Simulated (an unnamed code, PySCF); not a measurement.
# What PBE cost for WSF4

WSF4 has 6 atoms, and is taken here with a charge of +1 and with spin multiplicity 2.

Neighbour distances: W–S 2.11 Å, W–F 1.86 Å. Single points, run with the unnamed code. Settings: def2-TZVP (201 functions); unrestricted; no search from other starts; core potential. Each run used 4 threads of an Arm Neoverse V2.
- BLYP-D4 (started from an earlier run): 7.0 s; energy −864.70911 hartree
- PBE-D4 (started from an earlier run): 7.0 s; energy −864.23017 hartree
- PBE0-D4: 13 s; energy −864.16061 hartree

No ratio to PBE-D4 is drawn for PBE0-D4, since the runs differ in settings.

Another geometry was used too. Neighbour distances: W–S 2.09 Å, W–F 1.85 Å. Single point, computed with PySCF 2.14.0. Settings: def2-SVP (106 functions); unrestricted; core potential; MP2. Result: energy −862.23616 hartree, correlation energy −1.25412 hartree.

The MP2/def2-SVP run was launched with `OMP_NUM_THREADS=1 python run.py`.

Each time is the wall time of a single run on a shared host, where other jobs can slow it. The times of the unnamed code are those of a development build of December 2026. The results hold for the settings shown, and need not be converged.
